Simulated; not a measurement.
The cost of calculations on C2H9InO2

C2H9InO2 (SMILES [CH3][In-]([CH3])([OH])[OH2+]) has 14 atoms, and is taken here as neutral and with spin multiplicity 1. A run at the CCSD(T)/def2-TZVPP level (300 basis functions) finished in 28 min, on 4 threads of an Arm Neoverse V1.

Neighbour distances: In–O 2.08 to 2.40 Å, In–C 2.14 Å, O–H 0.96 to 1.00 Å, C–H 1.09 Å. Single points, run with an electronic-structure code. Settings: core potential. Hardware for each run: 4 threads of an Arm Neoverse V1.

Method     Basis                       Energy (hartree)  Correlation energy (hartree)  HOMO–LUMO gap (eV)  Dipole (D)  Wall time  Notes
LDA        def2-TZVPP (300 functions)  −420.16737        –                             5.12                –           2.1 s
BLYP-D4    def2-TZVPP (300 functions)  −422.24371        –                             4.97                –           3.7 s
B97M-V     def2-TZVPP (300 functions)  −422.30325        –                             5.48                –           16 s
r²SCAN-D4  def2-TZVPP (300 functions)  −422.29865        –                             5.77                0.95        8.0 s      also forces
BHLYP-D4   def2-TZVPP (300 functions)  −422.14662        –                             8.84                –           6.0 s
HSE06-D4   def2-TZVPP (300 functions)  −422.07810        –                             6.42                –           6.0 s
PBE0-D4    def2-TZVPP (300 functions)  −422.09234        –                             7.18                –           5.5 s
B2PLYP     def2-TZVPP (300 functions)  −421.95933        –                             –                   –           11 s       8 frozen orbitals
MP2        def2-QZVPP (580 functions)  −421.47509        −1.42895                      –                   –           47 s       8 frozen orbitals
RPA@PBE    def2-TZVPP (300 functions)  −421.78950        −1.82303                      –                   –           13 s       8 frozen orbitals
CCSD(T)    def2-TZVPP (300 functions)  −421.27624        −1.24293                      –                   –           28 min     8 frozen orbitals

With matching settings and hardware, B2PLYP/def2-TZVPP took about 5.0 times as long as LDA/def2-TZVPP, RPA@PBE/def2-TZVPP about 5.9 times and CCSD(T)/def2-TZVPP about 790 times. No ratio to LDA/def2-TZVPP is drawn for r²SCAN-D4/def2-TZVPP or MP2/def2-QZVPP, since the runs differ in settings.

Neighbour distances: In–O 2.08 to 2.40 Å, In–C 2.14 Å, O–H 0.96 to 1.00 Å, C–H 1.09 Å. The geometry need not be a minimum. Single points, run with an electronic-structure code. Settings: core potential.

Method   Basis                       Energy (hartree)  Correlation energy (hartree)  Wall time  Hardware                                            Notes
PBE-D4   def2-TZVPP (300 functions)  −422.07999        –                             2.5 s      4 threads, AMD EPYC 7R13 (Zen 3)
MP2      def2-QZVPP (580 functions)  −421.47509        −1.42896                      4.3 s      1 × NVIDIA H100 + 4 threads, AMD EPYC 7R13 (Zen 3)  8 frozen orbitals
CCSD(T)  def2-TZVPP (300 functions)  −421.27624        −1.24294                      3.2 min    1 × NVIDIA H100 + 4 threads, AMD EPYC 7R13 (Zen 3)  8 frozen orbitals

No ratio to PBE-D4/def2-TZVPP is drawn for MP2/def2-QZVPP or CCSD(T)/def2-TZVPP, since the runs differ in hardware or settings.

Neighbour distances at the start: In–O 2.08 to 2.41 Å, In–C 2.14 Å, O–H 0.96 to 1.00 Å, C–H 1.09 Å. Geometry optimisation, run with an electronic-structure code. Settings: def2-TZVP (228 functions); core potential. PBE0-D4 took 16 s on one NVIDIA H100 GPU and 4 threads of an AMD EPYC 7R13 (Zen 3). Result: energy −422.08569 hartree, dipole 0.96 D.

The CCSD(T)/def2-TZVPP (CPU) run was launched with:
    dft run in.yaml --threads 4 --pin off --events-out ev --progress --plain --max-ram 11315MiB

Times are wall-clock times, each measured once on a host shared with other jobs, which makes it rough. Other jobs may have used the GPU too. The times of the program are those of a development build of December 2026. Unless noted, its times include a search for a lower state from other starts. Results belong to these settings; their convergence is not shown here.
